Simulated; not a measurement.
How long does r²SCAN take for C2H3AlBNa?

C2H3AlBNa (SMILES [Na][B]1C=[C]1[AlH2]) has 8 atoms, and is taken here as neutral and with spin multiplicity 1. A run at the r²SCAN-D4/def2-SVP level (90 basis functions) needed 3.6 s, on 1 thread of an Arm Neoverse V1. Every run below took under ten seconds.

Neighbour distances include: Al–C 1.94 Å, Na–B 2.26 Å, C–C 1.36 Å, B–C 1.49 to 1.56 Å. Single points, computed with an electronic-structure code. Each one ran with 1 thread of an Arm Neoverse V1.

Method     Basis                    Energy (hartree)  Wall time  Notes
r²SCAN-D4  def2-SVP (90 functions)  −507.13913        3.6 s      no search from other starts
HF         STO-3G (36 functions)    −499.64753        0.20 s

No ratio is drawn from the two times, since the runs differ in settings.

The r²SCAN-D4/def2-SVP run was launched with:
    dft run input.yaml --threads 1 --pin off --max-ram 2610MiB --events-out events.jsonl --progress --plain --runs-dir runs

Times are wall-clock times, each measured once on a host shared with other jobs, which makes it rough. The program was a development build of December 2026, and later builds may differ in speed. Unless noted, its times include a search for a lower state from other starts. The results hold for the settings shown, and need not be converged.
